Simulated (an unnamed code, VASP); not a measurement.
# What r²SCAN cost for Ga2SeS

The system is a crystal of composition Ga2SeS. A relaxation of cell and atoms at the r²SCAN+rVV10 level (4 atoms, 6×6×4 k mesh) needed 14 min in VASP, with 1 MPI rank on an Intel Xeon.

Starting cell: 4 atoms, space group P-6m2, edges of 4.501, 4.501 and 5.212 Å, angles of 90°, 90° and 120°, 22.86 Å³ per atom. Relaxation of cell and atoms, run with VASP 6.6.1. Settings: plane waves to 550 eV with PAW (Ga_d, S, Se); a 6×6×4 k mesh; no spin polarisation. r²SCAN+rVV10 took 14 min with 1 MPI rank on an Intel Xeon. Result: relaxed volume 22.96 Å³/atom, no gap.

The time of r²SCAN+rVV10 includes a first relaxation with PBE, which took 5.3 min.

Starting cell: 8 atoms, space group P1, edges of 4.539, 8.975 and 5.270 Å, angles of 89.3°, 91° and 119.6°, 23.33 Å³ per atom. Relaxation of cell and atoms, run with the unnamed code. Settings: plane waves to 420 eV with PAW; a 4×4×4 k mesh; no spin polarisation; PBEsol. Result: relaxed volume 19.25 Å³/atom, no gap.

Each step of the r²SCAN+rVV10 run was launched with `mpirun -np 1 vasp_std > vasp.out`.

Each time is the wall time of a single run on a host shared with other jobs, which makes it rough. The unnamed code was a development build of December 2026. The results hold for the settings shown, and need not be converged.
